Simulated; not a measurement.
# What PBE and CCSD(T) cost for CH6BFGe

CH6BFGe (SMILES B[CH2][GeH2][F]) has 10 atoms, and is taken here as neutral and with spin multiplicity 1. A run at the CCSD(T)/def2-TZVPP level (225 basis functions) needed 69 s, on 4 threads of an Intel Xeon Platinum 8488C (Sapphire Rapids). Every run below took under five minutes.

Neighbour distances include: Ge–F 1.74 Å, Ge–C 1.96 Å, B–C 1.53 Å, Ge–H 1.53 Å. Single points, computed with an electronic-structure code. Each one ran with 4 threads of an Intel Xeon Platinum 8488C (Sapphire Rapids).

| Method | Basis | Energy (hartree) | Correlation energy (hartree) | HOMO–LUMO gap (eV) | Dipole (D) | Wall time | Notes |
| --- | --- | --- | --- | --- | --- | --- | --- |
| PBE-D4 | def2-TZVPP (225 functions) | −2242.98041 | – | 5.07 | 1.03 | 2.1 s | also forces |
| r²SCAN-D4 | def2-TZVPP (225 functions) | −2243.40344 | – | 5.73 | 1.18 | 2.9 s | also forces |
| PBE0-D4 | def2-TZVPP (225 functions) | −2243.05368 | – | 7.35 | – | 2.1 s |  |
| ωB97M-V | def2-TZVPP (225 functions) | −2243.30873 | – | 11.45 | 1.31 | 6.5 s | also forces |
| ωB97X-V | def2-TZVPP (225 functions) | −2243.25887 | – | 11.82 | – | 4.6 s |  |
| B2PLYP | def2-TZVPP (225 functions) | −2243.00896 | – | – | – | 3.8 s | 12 frozen orbitals |
| MP2 | def2-QZVPP (440 functions) | −2242.08866 | −1.09220 | – | – | 15 s | 12 frozen orbitals |
| CCSD(T) | def2-TZVPP (225 functions) | −2241.79268 | −0.84658 | – | – | 69 s | 12 frozen orbitals |

With matching settings and hardware, r²SCAN-D4/def2-TZVPP took about 1.4 times as long as PBE-D4/def2-TZVPP, and ωB97M-V/def2-TZVPP about 3.2 times. No ratio to PBE-D4/def2-TZVPP is drawn for the other higher levels, since the runs differ in settings.

The CCSD(T)/def2-TZVPP run was launched with `dft run in.yaml --threads 4 --pin off --events-out ev --progress --plain --max-ram 10444MiB`.

Each time is the wall time of a single run on a shared host, where other jobs can slow it. The program was a development build of December 2026, and later builds may differ in speed. Unless noted, its times include a search for a lower state from other starts. The results hold for the settings shown, and need not be converged.
